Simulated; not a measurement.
# How long does CCSD(T) take for C3H5I?

C3H5I (SMILES C=C(C)I) has 9 atoms, and is taken here as neutral and with spin multiplicity 1. A run at the CCSD(T)/def2-TZVPP level (213 basis functions) needed 1.9 min, on 4 threads of an Arm Neoverse V1. Every run below took under five minutes.

Neighbour distances: C–I 2.10 Å, C–C 1.32 to 1.49 Å, C–H 1.08 to 1.09 Å. Single points, run with an electronic-structure code. Settings: core potential. Hardware for each run: 4 threads of an Arm Neoverse V1.

| Method | Basis | Energy (hartree) | Correlation energy (hartree) | HOMO–LUMO gap (eV) | Dipole (D) | Wall time | Notes |
| --- | --- | --- | --- | --- | --- | --- | --- |
| PBE-D4 | def2-TZVPP (213 functions) | −414.88937 | – | 4.33 | 1.54 | 2.1 s | also forces |
| r²SCAN-D4 | def2-TZVPP (213 functions) | −415.10089 | – | 4.78 | 1.65 | 4.1 s | also forces |
| B3LYP-D4 | def2-TZVPP (213 functions) | −415.17107 | – | 5.85 | 1.55 | 3.5 s | also forces |
| PBE0-D4 | def2-TZVPP (213 functions) | −414.92950 | – | 6.32 | – | 2.2 s |  |
| ωB97X-V | def2-TZVPP (213 functions) | −415.00968 | – | 10.67 | – | 6.5 s |  |
| B2PLYP | def2-TZVPP (213 functions) | −414.77981 | – | – | – | 4.6 s | 7 frozen orbitals |
| MP2 | def2-QZVPP (403 functions) | −414.40510 | −1.20409 | – | – | 16 s | 7 frozen orbitals |
| CCSD(T) | def2-TZVPP (213 functions) | −414.22745 | −1.03307 | – | – | 1.9 min | 7 frozen orbitals |

At the same numerical settings on the same kind of machine, r²SCAN-D4/def2-TZVPP took about 2.0 times as long as PBE-D4/def2-TZVPP, and B3LYP-D4/def2-TZVPP about 1.7 times. No ratio to PBE-D4/def2-TZVPP is drawn for the other higher levels, since the runs differ in settings.

The CCSD(T)/def2-TZVPP run was launched with `dft run in.yaml --threads 4 --pin off --events-out ev --progress --plain --max-ram 10444MiB`.

Times are wall-clock times, each measured once on a host shared with other jobs, which makes it rough. The program was a development build of December 2026, and later builds may differ in speed. Unless noted, its times include a search for a lower state from other starts. The results hold for the settings shown, and need not be converged.
